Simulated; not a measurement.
# Pd4Ag3 at 2 levels of theory: results, times and hardware

The system is a slab of composition Pd4Ag3. A run at the r²SCAN level (7 atoms, 11×11×1 k mesh) finished in 26 s, on 4 threads of an Intel Xeon Platinum 8488C (Sapphire Rapids).

Cell: 7 atoms, edges of 2.824, 2.824 and 28.903 Å, angles of 90°, 90° and 120°. Single points with forces, run with an electronic-structure code. Settings: an 11×11×1 k mesh; no spin polarisation.
- PBE (plane waves to 420 eV with PAW): 5.8 s on 4 threads of an Arm Neoverse V1; no gap, largest force 0.094 eV/Å
- r²SCAN (plane waves to 500 eV with PAW; also bands on a path and band characters): 26 s on 4 threads of an Intel Xeon Platinum 8488C (Sapphire Rapids); no gap, largest force 0.120 eV/Å

No cost ratio is given, since the runs differ in hardware and settings.

The r²SCAN run was launched with `dft run input.yaml --threads 4 --pin off --max-ram 11264MiB --backend cpu --events-out ev --progress --plain --runs-dir out`.

Each time is the wall time of a single run on a host shared with other jobs, which makes it rough. The times of the program are those of a development build of December 2026. The results hold for the settings shown, and need not be converged.
